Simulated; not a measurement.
LiC6 at 3 levels of theory: results, times and hardware

The system is a crystal of composition LiC6. A run at the r²SCAN level (14 atoms, 12×12×6 k mesh) finished in 2.6 min, on 1 thread of an Intel Xeon Platinum 8259CL (Cascade Lake). Every run below took under five minutes.

Cell: 14 atoms, space group P6_3/mmc, edges of 4.312, 4.312 and 7.206 Å, angles of 90°, 90° and 120°, 8.29 Å³ per atom. Single points with forces and stress, computed with an electronic-structure code. Settings: no spin polarisation.

Method      Basis        k mesh   Gap (eV)  Pressure (GPa)  Largest force (eV/Å)  Wall time  Hardware                                             Notes
PBE-D3(BJ)  PAW, 420 eV  6×6×4    none      0.1             0.002                 3.0 s      1 thread, Intel Xeon 6975P-C (Granite Rapids)
PBEsol      PAW, 420 eV  12×12×6  none      −0.1            0.007                 91 s       1 thread, Intel Xeon Platinum 8259CL (Cascade Lake)  also bands on a path, DOS, populations and fields on a grid
r²SCAN      PAW, 500 eV  12×12×6  none      −0.5            0.007                 2.6 min    1 thread, Intel Xeon Platinum 8259CL (Cascade Lake)  also bands on a path, DOS, populations and fields on a grid

No ratio to PBE-D3(BJ) is drawn for r²SCAN, since the runs differ in hardware and settings.

The r²SCAN run was launched with:
    dft run input.yaml --threads 1 --pin off --max-ram 2560MiB --backend cpu --events-out ev --progress --plain --runs-dir out

Times are wall-clock times, each measured once on a shared host, where other jobs can slow it. The times of the program are those of a development build of December 2026. Results belong to these settings; their convergence is not shown here.
